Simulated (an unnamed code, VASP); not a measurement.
# How long does r²SCAN take for Be2As3P?

The system is a crystal of composition Be2As3P. A relaxation of cell and atoms at the r²SCAN+rVV10 level (6 atoms, 8×8×4 k mesh) needed 4.5 min in the unnamed code, on 2 threads of an Arm Neoverse V1.

Starting cell: 6 atoms, space group Cm, edges of 3.770, 3.770 and 8.128 Å, angles of 90.4°, 90.4° and 54.4°, 15.65 Å³ per atom. Relaxation of cell and atoms, computed with the unnamed code. Settings: plane waves to 500 eV with PAW; an 8×8×4 k mesh; no spin polarisation. r²SCAN+rVV10 took 4.5 min on 2 threads of an Arm Neoverse V1. Result: relaxed volume 16.15 Å³/atom, no gap.

The cell is the same as at the start above. Single point with forces and stress, run with VASP 6.6.1. Settings: plane waves to 600 eV with PAW (As, Be, P); a 6×6×2 k mesh; no spin polarisation; PBEsol. Result: no gap, pressure 0.4 GPa, largest force 0.038 eV/Å.

The r²SCAN+rVV10 run was launched with `dft run input.yaml --threads 2 --pin off --max-ram 2211MiB --backend cpu --events-out ev --progress --plain --runs-dir out`.

Times are wall-clock times, each measured once on a host shared with other jobs, which makes it rough. The unnamed code was a development build of December 2026, and later builds may differ in speed. Results belong to these settings; their convergence is not shown here.
